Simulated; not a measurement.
The cost of calculations on Ge22H28

Ge22H28 has 50 atoms, and is taken here with a charge of +1 and with spin multiplicity 2. A run at the PBE0-D4/def2-TZVP level (1224 basis functions) finished in 3.1 min, on one NVIDIA H100 GPU and 11 threads of an AMD EPYC 7R13 (Zen 3). Every run below took under five minutes.

Neighbour distances: Ge–Ge 2.43 to 2.44 Å, Ge–H 1.54 to 1.55 Å. Single points, run with an electronic-structure code. Settings: def2-TZVP (1224 functions); unrestricted; no search from other starts; density fitting. Hardware for each run: one NVIDIA H100 GPU and 11 threads of an AMD EPYC 7R13 (Zen 3).

Method   Energy (hartree)  Wall time  Notes
PBE-D4   −45704.38436      37 s       started from an earlier run
B97M-V   −45702.66507      66 s       started from an earlier run
PBE0-D4  −45705.59081      3.1 min

No ratio to PBE-D4 is drawn for B97M-V or PBE0-D4, because of different settings or a start from an earlier run.

The PBE0-D4 run was launched with:
    dft run in.yaml --threads 11 --pin off --events-out ev --progress --plain --max-ram 174080MiB --backend cuda --devices 0, --max-vram 75GiB

Each time is the wall time of a single run on a shared host, where other jobs can slow it. The times of the program are those of a development build of December 2026. The results hold for the settings shown, and need not be converged.
